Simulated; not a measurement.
# What PBE and CCSD(T) cost for C2H4BS

C2H4BS has 8 atoms, and is taken here with a charge of +1 and with spin multiplicity 1. A run at the CCSD(T)/def2-TZVPP level (191 basis functions) needed 40 s, on 2 threads of an Arm Neoverse V2.

Neighbour distances include: C–S 1.97 Å, B–S 1.65 Å, C–C 1.59 Å, B–C 1.47 to 1.80 Å. Single points, run with an electronic-structure code. Settings: def2-TZVPP (191 functions). Hardware for each run: 2 threads of an Arm Neoverse V2.
- PBE-D4: 2.0 s; energy −501.07923 hartree
- r²SCAN-D4: 4.3 s; energy −501.29958 hartree
- B3LYP-D4: 2.5 s; energy −501.41793 hartree
- PBE0-D4: 2.7 s; energy −501.12402 hartree, HOMO–LUMO gap 6.68 eV
- ωB97M-V: 8.0 s; energy −501.31874 hartree
- CCSD(T) (8 frozen orbitals): 40 s; energy −500.67169 hartree, correlation energy −0.64758 hartree

On like hardware and at like settings, r²SCAN-D4 took about 2.2 times as long as PBE-D4, ωB97M-V about 4.0 times and CCSD(T) about 20 times.

The CCSD(T) run was launched with `dft run in.yaml --threads 2 --pin off --events-out ev --progress --plain --max-ram 4352MiB`.

Times are wall-clock times, each measured once on a shared host, where other jobs can slow it. The program was a development build of December 2026, and later builds may differ in speed. Unless noted, its times include a search for a lower state from other starts. The results hold for the settings shown, and need not be converged.
